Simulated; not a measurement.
# In2Ge62: results and run times by method

The system is a supercell of composition In2Ge62. A run at the HSE06 level (64 atoms, 1×1×1 shifted k mesh) needed 89 s, on one NVIDIA H100 GPU and 4 threads of an AMD EPYC 7R13 (Zen 3). Every run below took under five minutes.

Cell: 64 atoms, edges of 11.351 Å, angles of 90°, 22.85 Å³ per atom. Single point with forces, populations, fields on a grid and analysis of states, run with an electronic-structure code. Settings: plane waves to 420 eV with PAW; a 1×1×1 shifted k mesh; no spin polarisation; symmetry off. HSE06 took 89 s on one NVIDIA H100 GPU and 4 threads of an AMD EPYC 7R13 (Zen 3). Result: largest force 0.096 eV/Å.

At one k point in this cell, the results of HSE06 may be off.

Starting cell: 64 atoms, edges of 11.351 Å, angles of 90°, 22.85 Å³ per atom. Its atoms' positions may differ from those above. Relaxation of the atoms, computed with an electronic-structure code. Further output: populations and fields on a grid. Settings: plane waves to 420 eV with PAW; a 1×1×1 shifted k mesh; no spin polarisation; symmetry off. PBEsol took 49 s on one NVIDIA H100 GPU and 4 threads of an AMD EPYC 7R13 (Zen 3). Result: gap 0.08 eV.

The HSE06 run was launched with `dft run in.yaml --threads 4 --pin off --max-ram 61750MiB --runs-dir r --events-out ev --progress --plain --backend cuda --devices 0, --max-vram 37GiB`.

Each time is the wall time of a single run on a host shared with other jobs, which makes it rough. Other jobs may have used the GPU too. The program was a development build of December 2026, and later builds may differ in speed. Gaps lie between the cell's highest filled and lowest empty level on the k mesh. The results hold for the settings shown, and need not be converged.
